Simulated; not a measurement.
# Timings for CBrSi2: r²SCAN, CCSD(T) and more

CBrSi2 (SMILES [Si]=C=[Si]Br) has 4 atoms, and is taken here as neutral and with spin multiplicity 2. A run at the CCSD(T)/def2-SVP level (82 basis functions) finished in 78 s, on 1 thread of an Intel Xeon at 2.5 GHz (Skylake/Cascade Lake).

Neighbour distances: Si–Br 2.26 Å, Si–C 1.71 to 1.73 Å. Single points, run with an electronic-structure code. Settings: unrestricted. Hardware for each run: 1 thread of an Intel Xeon at 2.5 GHz (Skylake/Cascade Lake).
- PBE0 (def2-TZVPD, 180 functions; also forces): 47 s; energy −3190.59266 hartree, dipole 0.90 D
- MP2 (def2-TZVPP, 163 functions; 20 frozen orbitals): 2.8 min; energy −3188.69115 hartree, correlation energy −0.60798 hartree
- CCSD(T) (def2-SVP, 82 functions; 20 frozen orbitals): 78 s; energy −3188.07092 hartree, correlation energy −0.54956 hartree

No ratio to PBE0/def2-TZVPD is drawn for MP2/def2-TZVPP or CCSD(T)/def2-SVP, since the runs differ in settings.

Another geometry was used too. Neighbour distances: Si–Br 2.34 Å, Si–C 1.75 to 1.76 Å. Single point, run with an electronic-structure code. Settings: def2-SVP (82 functions); unrestricted; no search from other starts. r²SCAN-D4 took 7.5 s on 1 thread of an Intel Xeon at 2.5 GHz (Skylake/Cascade Lake). Result: energy −3190.54356 hartree.

The CCSD(T)/def2-SVP run was launched with `dft run input.yaml --threads 1 --pin off --max-ram 2610MiB --events-out events.jsonl --progress --plain --runs-dir runs`.

Times are wall-clock times, each measured once on a host shared with other jobs, which makes it rough. The program was a development build of December 2026, and later builds may differ in speed. Unless noted, its times include a search for a lower state from other starts. The results hold for the settings shown, and need not be converged.
